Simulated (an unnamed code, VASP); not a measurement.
# BeSiSb2: results and run times by method

The system is a crystal of composition BeSiSb2. A run at the HSE06 level (8 atoms, 4×4×4 k mesh) needed 2.4 min in the unnamed code, on one NVIDIA H100 GPU and 2 threads of an AMD EPYC 7R13 (Zen 3).

Cell: 8 atoms, space group R3m, edges of 13.544 Å, angles of 17.7°, 24.93 Å³ per atom. Single points with forces, stress and bands on a path, computed with the unnamed code. Settings: no spin polarisation.
- PBE (plane waves to 420 eV with PAW; 8×8×8 mesh): 30 s on 2 threads of an AMD EPYC 7R13 (Zen 3); no gap, pressure 0.9 GPa, largest force 0.251 eV/Å
- r²SCAN (plane waves to 500 eV with PAW; 8×8×8 mesh): 49 s on 2 threads of an AMD EPYC 7R13 (Zen 3); no gap, pressure 0.0 GPa, largest force 0.130 eV/Å
- HSE06 (plane waves to 420 eV with PAW; 4×4×4 mesh): 2.4 min on one NVIDIA H100 GPU and 2 threads of an AMD EPYC 7R13 (Zen 3); no gap, pressure −0.2 GPa, largest force 0.175 eV/Å

No ratio to PBE is drawn for r²SCAN or HSE06, since the runs differ in hardware or settings.

Starting cell: 4 atoms, space group R3m, edges of 7.149 Å, angles of 33.6°, 24.95 Å³ per atom. Relaxations of cell and atoms, run with VASP 6.6.1. Settings: plane waves to 600 eV with PAW (Be, Sb, Si); a 6×6×6 k mesh; no spin polarisation.
- LDA: relaxed volume 23.70 Å³/atom, no gap
- r²SCAN: relaxed volume 24.69 Å³/atom, no gap

The cell relaxes to 24.69 Å³ per atom with r²SCAN, against 23.70 with LDA. r²SCAN includes a first step with PBE.

Each step of the r²SCAN (VASP) run was launched with `mpirun -np 1 vasp_std > vasp.out`.

Each time is the wall time of a single run on a shared host, where other jobs can slow it. Other jobs may have used the GPU too. The unnamed code was a development build of December 2026, and later builds may differ in speed. The results hold for the settings shown, and need not be converged.
